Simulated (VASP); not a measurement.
# MnTl2Sb2: results and run times by method

The system is a crystal of composition MnTl2Sb2. A run at the r²SCAN level (10 atoms, 3×3×3 k mesh) finished in 5.8 min in VASP, with 1 MPI rank on an Intel Xeon 6975P-C (Granite Rapids).

Cell: 10 atoms, space group Ibam, edges of 6.374, 7.110 and 8.297 Å, angles of 64.6°, 112.6° and 90°, 30.75 Å³ per atom. Single point with forces, stress and fields on a grid, computed with VASP 6.6.1. Settings: plane waves to 520 eV with PAW (Mn_pv, Sb, Tl_d); a 3×3×3 k mesh; no spin polarisation. r²SCAN took 5.8 min with 1 MPI rank on an Intel Xeon 6975P-C (Granite Rapids). Result: no gap, pressure −0.6 GPa, largest force 0.330 eV/Å.

The time of r²SCAN includes a first step with PBE, which took 80 s.

Another cell: 10 atoms, space group Ibam, edges of 6.396, 7.134 and 8.324 Å, angles of 64.6°, 112.6° and 90°, 31.06 Å³ per atom. Single point with forces and stress, computed with VASP 6.6.1. Settings: plane waves to 520 eV with PAW (Mn_pv, Sb, Tl_d); a 6×6×6 k mesh; no spin polarisation. PBE took 30 min with 1 MPI rank on an AMD EPYC (Zen 3). Result: no gap, pressure −0.1 GPa, largest force 0.512 eV/Å.

The forces show that the atoms are well away from equilibrium. A busy host probably lengthened the run of PBE.

Each step of the r²SCAN run was launched with `mpirun -np 1 vasp_std > vasp.out`.

Times are wall-clock times, each measured once on a host shared with other jobs, which makes it rough. The results hold for the settings shown, and need not be converged.
